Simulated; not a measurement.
# The cost of calculations on C4H4Cl2O2

C4H4Cl2O2 (SMILES C=C(C(=O)O)C(Cl)Cl) has 12 atoms, and is taken here as neutral and with spin multiplicity 1. A run at the CCSD(T)/def2-SVP level (140 basis functions) finished in 30 s, on 4 threads of an Arm Neoverse V2. Every run below took under a minute.

Neighbour distances include: C–Cl 1.79 to 1.81 Å, C–O 1.21 to 1.35 Å, C–C 1.34 to 1.51 Å, O–H 0.97 Å. Single points, computed with an electronic-structure code. Hardware for each run: 4 threads of an Arm Neoverse V2.

| Method | Basis | Energy (hartree) | Correlation energy (hartree) | Wall time | Notes |
| --- | --- | --- | --- | --- | --- |
| MP2 | def2-TZVPP (326 functions) | −1224.14284 | −1.48138 | 9.9 s | 16 frozen orbitals |
| CCSD(T) | def2-SVP (140 functions) | −1223.24016 | −1.25102 | 30 s | 16 frozen orbitals |

No ratio is drawn from the two times, since the runs differ in settings.

Another geometry was used too. Neighbour distances include: C–Cl 1.77 to 1.79 Å, C–O 1.20 to 1.34 Å, C–C 1.33 to 1.50 Å, O–H 0.97 Å. Single point, run with an electronic-structure code. Settings: def2-SVP (140 functions); no search from other starts. r²SCAN-D4 took 2.2 s on 4 threads of an Arm Neoverse V2. Result: energy −1224.93787 hartree.

The CCSD(T)/def2-SVP run was launched with `dft run input.yaml --threads 4 --pin off --max-ram 7830MiB --events-out events.jsonl --progress --plain --runs-dir runs`.

Times are wall-clock times, each measured once on a host shared with other jobs, which makes it rough. The program was a development build of December 2026, and later builds may differ in speed. Unless noted, its times include a search for a lower state from other starts. Results belong to these settings; their convergence is not shown here.
